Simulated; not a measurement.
# How long does CCSD(T) take for CH2BO?

CH2BO has 5 atoms, and is taken here as neutral and with spin multiplicity 2. A run at the CCSD(T)/def2-TZVPP level (121 basis functions) needed 23 s, on 2 threads of an Arm Neoverse V2. Every run below took under a minute.

Neighbour distances: C–O 1.30 Å, B–O 1.29 Å, C–H 1.11 Å, B–H 1.19 Å. Single points, computed with an electronic-structure code. Settings: def2-TZVPP (121 functions); unrestricted. Each one ran with 2 threads of an Arm Neoverse V2.

| Method | Energy (hartree) | Correlation energy (hartree) | Wall time | Notes |
| --- | --- | --- | --- | --- |
| PBE-D4 | −139.10052 | – | 1.8 s |  |
| r²SCAN-D4 | −139.19083 | – | 3.9 s |  |
| B3LYP-D4 | −139.27880 | – | 2.1 s |  |
| PBE0-D4 | −139.09822 | – | 2.9 s |  |
| ωB97M-V | −139.20832 | – | 11 s |  |
| CCSD(T) | −138.97230 | −0.48483 | 23 s | 3 frozen orbitals |

No ratio to PBE-D4 is drawn for the higher levels, because of different settings or searches for a lower state. ⟨S²⟩ of the unrestricted determinant reaches 1.14, against 0.75 for a pure spin state. The T1 diagnostic reaches 0.071, so coupled cluster is less dependable here than usual.

The CCSD(T) run was launched with `dft run in.yaml --threads 2 --pin off --events-out ev --progress --plain --max-ram 4352MiB`.

Each time is the wall time of a single run on a host shared with other jobs, which makes it rough. The times of the program are those of a development build of December 2026. Unless noted, its times include a search for a lower state from other starts. The results hold for the settings shown, and need not be converged.
